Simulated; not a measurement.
# The cost of calculations on ScSi47C48H

The system is a supercell of composition ScSi47C48H. A run at the HSE06 level (97 atoms, 1×1×1 shifted k mesh) finished in 3.5 min, on 8 threads of an Intel Xeon Platinum 8259CL (Cascade Lake), building on an earlier run. Every run below took under five minutes.

Cell: 97 atoms, edges of 10.718, 10.718 and 10.129 Å, angles of 90°, 90° and 120°, 10.39 Å³ per atom. Single points with forces, run with an electronic-structure code. Settings: no spin polarisation. Each run used 8 threads of an Intel Xeon Platinum 8259CL (Cascade Lake).
- PBE (plane waves to 420 eV with PAW (an earlier set); 2×2×2 shifted mesh; started from an earlier run; also populations and analysis of states): 46 s; gap 2.58 eV, largest force 0.038 eV/Å
- r²SCAN (plane waves to 500 eV with PAW (an earlier set); 1×1×1 shifted mesh): 21 s; gap 3.15 eV, largest force 0.447 eV/Å
- HSE06 (plane waves to 420 eV with PAW (an earlier set); 1×1×1 shifted mesh; started from an earlier run; also populations and analysis of states): 3.5 min; gap 3.75 eV, largest force 0.295 eV/Å

No ratio to PBE is drawn for r²SCAN or HSE06, since the runs differ in settings.

The HSE06 run was launched with `dft run input.yaml --threads 8 --pin off --max-ram 19783MiB --backend cpu --events-out ev --progress --plain --runs-dir out`.

Times are wall-clock times, each measured once on a host shared with other jobs, which makes it rough. The times of the program are those of a development build of December 2026. Gaps lie between the cell's highest filled and lowest empty level on the k mesh. The results hold for the settings shown, and need not be converged.
